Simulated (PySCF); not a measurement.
# Timings for C5H8ClF: ωB97X-D and B3LYP

C5H8ClF (SMILES CC(=CCCl)CF) has 15 atoms, and is taken here as neutral and with spin multiplicity 1. An NMR calculation at the B3LYP/3-21G level (83 basis functions) finished in 10 s in PySCF, on 1 thread of an Arm Neoverse V1.

Neighbour distances: C–Cl 1.81 Å, C–F 1.37 Å, C–C 1.33 to 1.50 Å, C–H 1.08 to 1.10 Å. NMR calculations, computed with PySCF 2.14.0 (with in-house routines). Settings: density fitting. Each one ran with 1 thread of an Arm Neoverse V1.
- B3LYP (3-21G, 83 functions; also fields on a grid): 10 s; mean C shielding 131.4 ppm, mean H shielding 29.50 ppm, HOMO–LUMO gap 6.52 eV
- ωB97X-D (6-31++G**, 178 functions): 26 s; mean C shielding 119.3 ppm, mean H shielding 28.18 ppm, HOMO–LUMO gap 10.12 eV

No ratio is drawn from the two times, since the runs differ in settings.

Times are wall-clock times, each measured once on a shared host, where other jobs can slow it. The results hold for the settings shown, and need not be converged.
